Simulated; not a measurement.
What PBE and CCSD(T) cost for CH5B2

CH5B2 has 8 atoms, and is taken here as neutral and with spin multiplicity 2. A run at the CCSD(T)/def2-TZVPP level (163 basis functions) needed 33 s, on 2 threads of an Intel Xeon Platinum 8488C (Sapphire Rapids). Every run below took under a minute.

Neighbour distances: B–C 1.46 to 1.53 Å, B–B 1.85 Å, C–H 1.07 Å, B–H 1.19 to 1.42 Å. Single points, run with an electronic-structure code. Settings: def2-TZVPP (163 functions); unrestricted. Each one ran with 2 threads of an Intel Xeon Platinum 8488C (Sapphire Rapids).

Method     Energy (hartree)  Correlation energy (hartree)  Wall time  Notes
PBE-D4     −90.59865         –                             1.6 s
r²SCAN-D4  −90.68349         –                             2.9 s
B3LYP-D4   −90.76374         –                             1.9 s
PBE0-D4    −90.61927         –                             2.2 s
ωB97M-V    −90.67949         –                             5.5 s
CCSD(T)    −90.49945         −0.42188                      33 s       3 frozen orbitals

No ratio to PBE-D4 is drawn for the higher levels, because of different settings or searches for a lower state.

The CCSD(T) run was launched with:
    dft run in.yaml --threads 2 --pin off --events-out ev --progress --plain --max-ram 4352MiB

Each time is the wall time of a single run on a host shared with other jobs, which makes it rough. The program was a development build of December 2026, and later builds may differ in speed. Unless noted, its times include a search for a lower state from other starts. Results belong to these settings; their convergence is not shown here.
